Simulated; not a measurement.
# C10H24Cl2N6Ti at 3 levels of theory: results, times and hardware

C10H24Cl2N6Ti has 43 atoms, and is taken here with a charge of +1 and with spin multiplicity 2. A run at the HSE06-D4/def2-TZVP level (759 basis functions) took 14 s, on one NVIDIA H100 GPU and 2 threads of an AMD EPYC 7R13 (Zen 3), building on an earlier run.

Neighbour distances include: Ti–Cl 2.27 Å, Ti–N 2.05 to 2.10 Å, Ti–C 2.52 Å, C–N 1.33 to 1.45 Å. Single points, run with an electronic-structure code. Settings: def2-TZVP (759 functions); unrestricted; no search from other starts; density fitting. Hardware for each run: one NVIDIA H100 GPU and 2 threads of an AMD EPYC 7R13 (Zen 3).
- PBE-D4 (started from an earlier run): 12 s; energy −2492.68776 hartree
- HSE06-D4 (started from an earlier run): 14 s; energy −2492.74285 hartree
- PBE0-D4: 13 s; energy −2492.80867 hartree

No ratio to PBE-D4 is drawn for HSE06-D4 or PBE0-D4, because of different settings or a start from an earlier run.

The HSE06-D4 run was launched with `dft run in.yaml --threads 2 --pin off --events-out ev --progress --plain --max-ram 32768MiB --backend cuda --devices 0, --max-vram 18GiB`.

Each time is the wall time of a single run on a host shared with other jobs, which makes it rough. Other jobs may have used the GPU too. The program was a development build of December 2026, and later builds may differ in speed. The results hold for the settings shown, and need not be converged.
